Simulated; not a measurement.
# C24H8N16Ni: results and run times by method

C24H8N16Ni has 49 atoms, and is taken here as neutral and with spin multiplicity 1. A run at the RPA@PBE/def2-SVP level (631 basis functions) finished in 26 s, on one NVIDIA H100 GPU and 4 threads of an AMD EPYC 7R13 (Zen 3), building on an earlier run.

Neighbour distances: Ni–N 1.91 Å, C–N 1.31 to 1.38 Å, C–C 1.40 to 1.46 Å, C–H 1.10 Å. Single points, run with an electronic-structure code. Settings: no search from other starts; started from an earlier run. Each one ran with one NVIDIA H100 GPU and 4 threads of an AMD EPYC 7R13 (Zen 3).

| Method | Basis | Energy (hartree) | Correlation energy (hartree) | HOMO–LUMO gap (eV) | Wall time | Notes |
| --- | --- | --- | --- | --- | --- | --- |
| LDA | def2-TZVP (1333 functions) | −3286.80746 | – | 1.67 | 21 s | density fitting |
| PBE-D4 | def2-TZVP (1333 functions) | −3302.34361 | – | 1.66 | 25 s | density fitting; also forces |
| r²SCAN-D4 | def2-TZVP (1333 functions) | −3303.60724 | – | 1.73 | 23 s | density fitting |
| HF | 6-31G (403 functions) | −3290.44493 | – | 5.46 | 9.5 s | density fitting |
| B3LYP-D4 | 6-31G (403 functions) | −3303.16946 | – | 2.55 | 11 s | density fitting |
| PBE0-D4 | def2-TZVP (1333 functions) | −3302.30086 | – | 2.60 | 18 s | density fitting |
| MP2 | def2-SVP (631 functions) | −3295.95909 | −6.00398 | – | 37 s | 45 frozen orbitals |
| RPA@PBE | def2-SVP (631 functions) | −3298.41863 | −8.93367 | – | 26 s | 45 frozen orbitals |

No ratio to PBE-D4/def2-TZVP is drawn for the higher levels, since the runs differ in settings. A busy host probably lengthened the run of MP2/def2-SVP.

The RPA@PBE/def2-SVP run was launched with `dft run in.yaml --threads 4 --pin off --events-out ev --progress --plain --max-ram 66560MiB --backend cuda --devices 0, --max-vram 37GiB`.

Times are wall-clock times, each measured once on a shared host, where other jobs can slow it. Other jobs may have used the GPU too. The times of the program are those of a development build of December 2026. Results belong to these settings; their convergence is not shown here.
